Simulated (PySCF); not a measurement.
# The cost of calculations on PmBr2

PmBr2 has 3 atoms, and is taken here with a charge of +1 and with spin multiplicity 1. A run at the M06-L level (97 basis functions) finished in 5.4 s in PySCF, on 2 threads of an Arm Neoverse V2, building on an earlier run. Every run below took under ten seconds.

Neighbour distances: Pm–Br 2.58 Å. Single points with forces, run with PySCF 2.14.0. Settings: Pm lcecp-1-SVP with ECP50, Br def2-SVP (97 functions); density fitting; 4 f electrons in the core, outside the multiplicity; started from an earlier run. Each run used 2 threads of an Arm Neoverse V2.
- M06-L: 5.4 s; energy −5181.51407 hartree, HOMO–LUMO gap 4.06 eV
- HF: 3.3 s; energy −5177.81394 hartree, HOMO–LUMO gap 10.04 eV

No ratio is drawn from the two times, because of a start from an earlier run.

The M06-L run was launched with `OMP_NUM_THREADS=2 python run.py`.

Each time is the wall time of a single run on a host shared with other jobs, which makes it rough. Results belong to these settings; their convergence is not shown here.
